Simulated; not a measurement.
C3H6GeS: results and run times by method

C3H6GeS (SMILES C=C=C[S][GeH3]) has 11 atoms, and is taken here as neutral and with spin multiplicity 1. A run at the CCSD(T)/def2-TZVPP level (267 basis functions) needed 5.1 min, on 4 threads of an Arm Neoverse V2.

Neighbour distances include: Ge–S 2.22 Å, C–S 1.77 Å, C–C 1.30 Å, Ge–H 1.53 to 1.54 Å. Single points, computed with an electronic-structure code. Each one ran with 4 threads of an Arm Neoverse V2.

Method      Basis                       Energy (hartree)  Correlation energy (hartree)  HOMO–LUMO gap (eV)  Dipole (D)  Wall time  Notes
BLYP-D4     def2-TZVPP (267 functions)  −2593.14485       –                             4.25                –           2.6 s
revPBE-D4   def2-TZVPP (267 functions)  −2592.88921       –                             4.30                –           2.6 s
B97M-V      def2-TZVPP (267 functions)  −2592.64444       –                             4.86                –           12 s
r²SCAN-D4   def2-TZVPP (267 functions)  −2593.01874       –                             4.69                1.26        6.5 s      also forces
HSE06-D4    def2-TZVPP (267 functions)  −2592.57038       –                             5.59                –           4.7 s
PBE0-D4     def2-TZVPP (267 functions)  −2592.58467       –                             6.36                –           4.3 s
r²SCANh-D4  def2-TZVPP (267 functions)  −2593.00273       –                             5.47                –           7.5 s
B2PLYP      def2-TZVPP (267 functions)  −2592.51886       –                             –                   –           8.0 s      17 frozen orbitals
MP2         def2-QZVPP (510 functions)  −2591.26863       −1.21390                      –                   –           33 s       17 frozen orbitals
RPA@PBE     def2-TZVPP (267 functions)  −2591.41243       −1.48866                      –                   –           6.5 s      17 frozen orbitals
CCSD(T)     def2-TZVPP (267 functions)  −2590.99009       −0.99361                      –                   –           5.1 min    17 frozen orbitals

At the same numerical settings on the same kind of machine, B2PLYP/def2-TZVPP took about 3.1 times as long as BLYP-D4/def2-TZVPP, RPA@PBE/def2-TZVPP about 2.5 times and CCSD(T)/def2-TZVPP about 120 times. No ratio to BLYP-D4/def2-TZVPP is drawn for r²SCAN-D4/def2-TZVPP or MP2/def2-QZVPP, since the runs differ in settings.

The CCSD(T)/def2-TZVPP run was launched with:
    dft run in.yaml --threads 4 --pin off --events-out ev --progress --plain --max-ram 10444MiB

Times are wall-clock times, each measured once on a host shared with other jobs, which makes it rough. The times of the program are those of a development build of December 2026. Unless noted, its times include a search for a lower state from other starts. The results hold for the settings shown, and need not be converged.
